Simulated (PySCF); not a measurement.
# Timings for Ge4NH12O4: BLYP and PBE0

Ge4NH12O4 has 21 atoms, and is taken here with a charge of +1 and with spin multiplicity 1. An NMR calculation at the PBE0/pcSseg-1 level (309 basis functions) finished in 2.7 min in PySCF, on 1 thread of an Intel Xeon 6975P-C (Granite Rapids). Every run below took under five minutes.

Neighbour distances: Ge–O 1.92 Å, N–O 1.32 Å, Ge–H 1.49 to 1.50 Å. NMR calculations, computed with PySCF 2.14.0 (with in-house routines). Settings: density fitting. Hardware for each run: 1 thread of an Intel Xeon 6975P-C (Granite Rapids).

| Method | Basis | Mean H shielding (ppm) | HOMO–LUMO gap (eV) | Wall time | Notes |
| --- | --- | --- | --- | --- | --- |
| BLYP | 6-31G (177 functions) | 27.16 | 5.62 | 64 s |  |
| PBE0 | pcSseg-1 (309 functions) | 26.09 | 8.32 | 2.7 min | also field gradients and fields on a grid |

No ratio is drawn from the two times, since the runs differ in settings.

Each time is the wall time of a single run on a shared host, where other jobs can slow it. Results belong to these settings; their convergence is not shown here.
